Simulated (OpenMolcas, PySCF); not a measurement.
# How long does MP2 take for C12H16?

C12H16 (SMILES c1ccc(C2CCCCC2)cc1) has 28 atoms, and is taken here as neutral and with spin multiplicity 1. A run at the MP2/6-31G level (140 basis functions) took 33 s in OpenMolcas, on 1 thread of an Arm Neoverse V1.

Neighbour distances: C–C 1.39 to 1.53 Å, C–H 1.09 to 1.11 Å. NMR calculations, run with PySCF 2.14.0 (with in-house routines). Settings: pcSseg-1 (284 functions); density fitting. Each one ran with 2 threads of an Intel Xeon Platinum 8488C (Sapphire Rapids).

| Method | Mean C shielding (ppm) | Mean H shielding (ppm) | HOMO–LUMO gap (eV) | Notes |
| --- | --- | --- | --- | --- |
| CAM-B3LYP | 94.7 | 28.03 | 9.10 |  |
| PBE0 | 98.7 | 27.93 | 6.79 | also field gradients and fields on a grid |

Another geometry was used too. Neighbour distances: C–C 1.38 to 1.53 Å, C–H 1.08 to 1.10 Å. Single point, run with OpenMolcas 26.06. Settings: 6-31G (140 functions). MP2 took 33 s on 1 thread of an Arm Neoverse V1. Result: energy −464.65188 hartree, correlation energy −1.07714 hartree.

The MP2/6-31G run was launched with `pymolcas job.input > job.log`.

Each time is the wall time of a single run on a host shared with other jobs, which makes it rough. The results hold for the settings shown, and need not be converged.
